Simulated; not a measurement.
# What r²SCAN and CCSD(T) cost for CHInP

CHInP (SMILES [CH]1=[P][In+]1) has 4 atoms, and is taken here with a charge of +1 and with spin multiplicity 3, which need not be its ground state. A run at the CCSD(T)/def2-TZVPP level (137 basis functions) finished in 2.4 min, on 1 thread of an Arm Neoverse V1. Every run below took under five minutes.

Neighbour distances: In–P 2.71 Å, In–C 2.26 Å, C–P 1.66 Å, C–H 1.10 Å. Single points, run with an electronic-structure code. Settings: unrestricted; core potential. Hardware for each run: 1 thread of an Arm Neoverse V1.

| Method | Basis | Energy (hartree) | Correlation energy (hartree) | Wall time | Notes |
| --- | --- | --- | --- | --- | --- |
| PBE0 | def2-TZVPD (145 functions) | −569.69549 | – | 12 s | also forces |
| CCSD(T) | def2-TZVPP (137 functions) | −568.67875 | −0.55623 | 2.4 min | 10 frozen orbitals |

No ratio is drawn from the two times, since the runs differ in settings. ⟨S²⟩ of the unrestricted determinant reaches 2.31, against 2.00 for a pure spin state. The T1 diagnostic reaches 0.046, so coupled cluster is less dependable here than usual.

Another geometry was used too. Neighbour distances: In–P 2.99 Å, In–C 2.57 Å, C–P 1.68 Å, C–H 1.09 Å. Single point, run with an electronic-structure code. Settings: def2-SVP (63 functions); unrestricted; no search from other starts; core potential. r²SCAN-D4 took 3.9 s on 1 thread of an Arm Neoverse V1. Result: energy −569.71343 hartree.

The CCSD(T)/def2-TZVPP run was launched with `dft run input.yaml --threads 1 --pin off --max-ram 2610MiB --events-out events.jsonl --progress --plain --runs-dir runs`.

Times are wall-clock times, each measured once on a host shared with other jobs, which makes it rough. The program was a development build of December 2026, and later builds may differ in speed. Unless noted, its times include a search for a lower state from other starts. Results belong to these settings; their convergence is not shown here.
